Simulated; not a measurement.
# What PBE and r²SCAN cost for Ba2AuSb

The system is a crystal of composition Ba2AuSb. A relaxation of cell and atoms at the r²SCAN level (4 atoms, 6×6×6 k mesh) needed 37 s, on 1 thread of an Arm Neoverse V1. Every run below took under a minute.

Starting cell: 4 atoms, space group Fm-3m, edges of 5.872 Å, angles of 60°, 35.79 Å³ per atom. Relaxations of cell and atoms, computed with an electronic-structure code. Settings: a 6×6×6 k mesh; no spin polarisation. Each run used 1 thread of an Arm Neoverse V1.

| Method | Basis | Relaxed volume (Å³/atom) | Gap (eV) | Wall time |
| --- | --- | --- | --- | --- |
| PBE | PAW, 420 eV | 35.63 | 0.86 | 17 s |
| r²SCAN | PAW, 500 eV | 35.36 | 1.10 | 37 s |

No ratio is drawn from the two times, since the runs differ in settings.

The r²SCAN run was launched with `dft run input.yaml --threads 1 --pin off --max-ram 2560MiB --backend cpu --events-out ev --progress --plain --runs-dir out`.

Times are wall-clock times, each measured once on a host shared with other jobs, which makes it rough. The times of the program are those of a development build of December 2026. Gaps are read on the k mesh, which can miss the band edges. Results belong to these settings; their convergence is not shown here.
